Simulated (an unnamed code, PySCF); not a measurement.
# The cost of calculations on C8H11N

C8H11N (SMILES CN(C)c1ccccc1) has 20 atoms, and is taken here as neutral and with spin multiplicity 1. A run at the CCSD(T)/def2-TZVPP level (433 basis functions) needed 20 s in the unnamed code, on one NVIDIA H100 GPU and 2 threads of an AMD EPYC 7R13 (Zen 3).

Neighbour distances: C–N 1.38 to 1.44 Å, C–C 1.38 to 1.40 Å, C–H 1.08 to 1.10 Å. Single points, run with the unnamed code. Each one ran with one NVIDIA H100 GPU and 2 threads of an AMD EPYC 7R13 (Zen 3).

| Method | Basis | Energy (hartree) | Correlation energy (hartree) | HOMO–LUMO gap (eV) | Dipole (D) | Wall time | Notes |
| --- | --- | --- | --- | --- | --- | --- | --- |
| BLYP-D4 | def2-TZVPP (433 functions) | −366.22079 | – | 3.73 | – | 3.7 s |  |
| revPBE-D4 | def2-TZVPP (433 functions) | −366.30353 | – | 3.75 | – | 3.3 s |  |
| B97M-V | def2-TZVPP (433 functions) | −366.35807 | – | 4.14 | – | 4.0 s |  |
| r²SCAN-D4 | def2-TZVPP (433 functions) | −366.13629 | – | 4.04 | 2.10 | 5.5 s | also forces |
| HSE06-D4 | def2-TZVPP (433 functions) | −365.90093 | – | 4.83 | – | 6.5 s |  |
| LC-ωPBE | def2-TZVPP (433 functions) | −366.09058 | – | 10.04 | – | 3.7 s |  |
| PBE0-D4 | def2-TZVPP (433 functions) | −365.92335 | – | 5.59 | – | 2.9 s |  |
| B2PLYP | def2-TZVPP (433 functions) | −366.01939 | – | – | – | 4.5 s | 9 frozen orbitals |
| MP2 | def2-QZVPP (843 functions) | −365.53684 | −1.60688 | – | – | 14 s | 9 frozen orbitals |
| RPA@PBE | def2-TZVPP (433 functions) | −366.25729 | −2.42550 | – | – | 3.5 s | 9 frozen orbitals |
| CCSD(T) | def2-TZVPP (433 functions) | −365.54675 | −1.63272 | – | – | 20 s | 9 frozen orbitals |

No ratio to BLYP-D4/def2-TZVPP is drawn for the higher levels, because of different settings or a GPU on a shared host.

Neighbour distances: C–N 1.38 to 1.44 Å, C–C 1.38 to 1.40 Å, C–H 1.08 to 1.10 Å. Single points, computed with PySCF 2.14.0. Each one ran with 1 thread of an Intel Xeon at 2.7 GHz.

| Method | Basis | Energy (hartree) | HOMO–LUMO gap (eV) | Dipole (D) | Notes |
| --- | --- | --- | --- | --- | --- |
| PBE | def2-SVP (181 functions) | −365.46804 | 3.79 | 2.17 |  |
| TPSS | def2-SVP (181 functions) | −366.02371 | 3.96 | 2.11 |  |
| B3LYP | 6-31G* (148 functions) | −366.20693 | 5.43 | 1.87 |  |
| B2PLYP | def2-SVP (181 functions) | −365.53569 | – | – | 9 frozen orbitals |

On like hardware and at like settings, B2PLYP/def2-SVP took about as long as PBE/def2-SVP. No ratio to PBE/def2-SVP is drawn for TPSS/def2-SVP or B3LYP/6-31G*, because of different settings or possibly different loads on the hosts.

The CCSD(T)/def2-TZVPP run was launched with `dft run in.yaml --threads 2 --pin off --events-out ev --progress --plain --max-ram 22528MiB --backend cuda --devices 0, --max-vram 18GiB`.

Each time is the wall time of a single run on a shared host, where other jobs can slow it. Other jobs may have used the GPU too. The unnamed code was a development build of December 2026, and later builds may differ in speed. Unless noted, its times include a search for a lower state from other starts. Results belong to these settings; their convergence is not shown here.
